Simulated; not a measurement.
What PBE and CCSD(T) cost for LiBSiH5O

LiBSiH5O has 9 atoms, and is taken here with a charge of +1 and with spin multiplicity 1. A run at the CCSD(T)/def2-TZVPP level (193 basis functions) took 43 s, on 2 threads of an Arm Neoverse V1. Every run below took under a minute.

Neighbour distances include: B–Si 2.05 Å, Li–Si 2.69 Å, B–O 1.32 Å, Li–B 2.46 Å. Single points, computed with an electronic-structure code. Settings: def2-TZVPP (193 functions). Hardware for each run: 2 threads of an Arm Neoverse V1.

Method     Energy (hartree)  Correlation energy (hartree)  HOMO–LUMO gap (eV)  Wall time  Notes
PBE-D4     −399.66055        –                             –                   2.2 s
r²SCAN-D4  −399.87475        –                             –                   4.3 s
B3LYP-D4   −400.00828        –                             –                   2.7 s
PBE0-D4    −399.70304        –                             6.47                2.8 s
ωB97M-V    −399.88396        –                             –                   10 s
CCSD(T)    −399.30008        −0.56378                      –                   43 s       7 frozen orbitals

With matching settings and hardware, r²SCAN-D4 took about 2.0 times as long as PBE-D4, ωB97M-V about 4.6 times and CCSD(T) about 20 times.

The CCSD(T) run was launched with:
    dft run in.yaml --threads 2 --pin off --events-out ev --progress --plain --max-ram 4352MiB

Each time is the wall time of a single run on a host shared with other jobs, which makes it rough. The program was a development build of December 2026, and later builds may differ in speed. Unless noted, its times include a search for a lower state from other starts. Results belong to these settings; their convergence is not shown here.
